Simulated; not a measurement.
# AuSn: results and run times by method

The system is a crystal of composition AuSn. A run at the HSE06 level (8 atoms, 4×4×4 k mesh) took 27 s, on 8 threads of an Intel Xeon 6975P-C (Granite Rapids). Every run below took under five minutes.

Cell: 8 atoms, space group Fm-3m, edges of 5.650 Å, angles of 90°, 22.54 Å³ per atom. Single points with forces and stress, run with an electronic-structure code. Settings: no spin polarisation.

| Method | Basis | k mesh | Gap (eV) | Pressure (GPa) | Wall time | Hardware |
| --- | --- | --- | --- | --- | --- | --- |
| PBEsol | PAW (an earlier set), 420 eV | 10×10×10 | none | −0.1 | 14 s | 4 threads, Intel Xeon 6975P-C (Granite Rapids) |
| r²SCAN | PAW (an earlier set), 500 eV | 6×6×6 | none | 2.0 | 7.5 s | 4 threads, Intel Xeon 6975P-C (Granite Rapids) |
| HSE06 | PAW (an earlier set), 420 eV | 4×4×4 | none | 1.5 | 27 s | 8 threads, Intel Xeon 6975P-C (Granite Rapids) |

No ratio to PBEsol is drawn for r²SCAN or HSE06, since the runs differ in hardware or settings.

Starting cell: 8 atoms, space group P2_13, edges of 5.686 Å, angles of 90°, 22.98 Å³ per atom. Relaxations of cell and atoms, run with an electronic-structure code. Settings: a 6×6×6 k mesh; no spin polarisation.

| Method | Basis | Relaxed volume (Å³/atom) | Gap (eV) | Wall time | Hardware | Notes |
| --- | --- | --- | --- | --- | --- | --- |
| PBE-D3(BJ) | PAW (an earlier set), 420 eV | 22.91 | none | 1.8 min | 4 threads, Intel Xeon Platinum 8259CL (Cascade Lake) |  |
| r²SCAN | PAW (an earlier set), 500 eV | 23.09 | none | 1.7 min | 4 threads, Intel Xeon 6975P-C (Granite Rapids) | also fields on a grid |

No ratio is drawn from the two times, since the runs differ in hardware and settings.

The HSE06 run was launched with `dft run input.yaml --threads 8 --pin off --max-ram 22528MiB --backend cpu --events-out ev --progress --plain --runs-dir out`.

Times are wall-clock times, each measured once on a shared host, where other jobs can slow it. The program was a development build of December 2026, and later builds may differ in speed. Results belong to these settings; their convergence is not shown here.
